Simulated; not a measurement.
# Timings for C3H5F2: BLYP and PBE-QIDH

C3H5F2 has 10 atoms, and is taken here with a charge of −1 and with spin multiplicity 1. A run at the PBE-QIDH/def2-mTZVPP level (130 basis functions) needed 4.1 s, on 4 threads of an AMD EPYC 7B13 (Zen 3). Every run below took under ten seconds.

Neighbour distances: C–F 1.36 Å, C–C 1.48 to 1.51 Å, C–H 1.08 to 1.10 Å. Single points, computed with an electronic-structure code. Hardware for each run: 4 threads of an AMD EPYC 7B13 (Zen 3).

| Method | Basis | Energy (hartree) | Wall time | Notes |
| --- | --- | --- | --- | --- |
| BLYP-D3(BJ)-ATM | def2-SVP (95 functions) | −316.60261 | 0.60 s |  |
| PBE-QIDH | def2-mTZVPP (130 functions) | −316.63381 | 4.1 s | 5 frozen orbitals; also forces |

No ratio is drawn from the two times, since the runs differ in settings.

The PBE-QIDH/def2-mTZVPP run was launched with `dft run in.yaml --threads 4 --pin off --events-out ev --progress --plain --max-ram 10444MiB`.

Each time is the wall time of a single run on a host shared with other jobs, which makes it rough. The program was a development build of December 2026, and later builds may differ in speed. Unless noted, its times include a search for a lower state from other starts. The results hold for the settings shown, and need not be converged.
